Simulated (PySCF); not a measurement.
# What ωB97X-D and PBE0 cost for C5H15PSi

C5H15PSi (SMILES CP(C)[Si](C)(C)C) has 22 atoms, and is taken here as neutral and with spin multiplicity 1. An NMR calculation at the PBE0/pcSseg-1 level (208 basis functions) finished in 36 s in PySCF, on 1 thread of an Arm Neoverse V2.

Neighbour distances: Si–P 2.27 Å, C–P 1.86 Å, Si–C 1.88 to 1.89 Å, C–H 1.10 Å. NMR calculations, run with PySCF 2.14.0 (with in-house routines). Settings: pcSseg-1 (208 functions); density fitting. Hardware for each run: 1 thread of an Arm Neoverse V2.

| Method | Mean C shielding (ppm) | Mean H shielding (ppm) | HOMO–LUMO gap (eV) | Wall time | Notes |
| --- | --- | --- | --- | --- | --- |
| PBE0 | 184.2 | 30.77 | 7.27 | 36 s | continuum solvent, water |
| ωB97X-D | 183.6 | 30.99 | 10.65 | 45 s |  |

No cost ratio is given, since the runs differ in settings.

Each time is the wall time of a single run on a shared host, where other jobs can slow it. The results hold for the settings shown, and need not be converged.
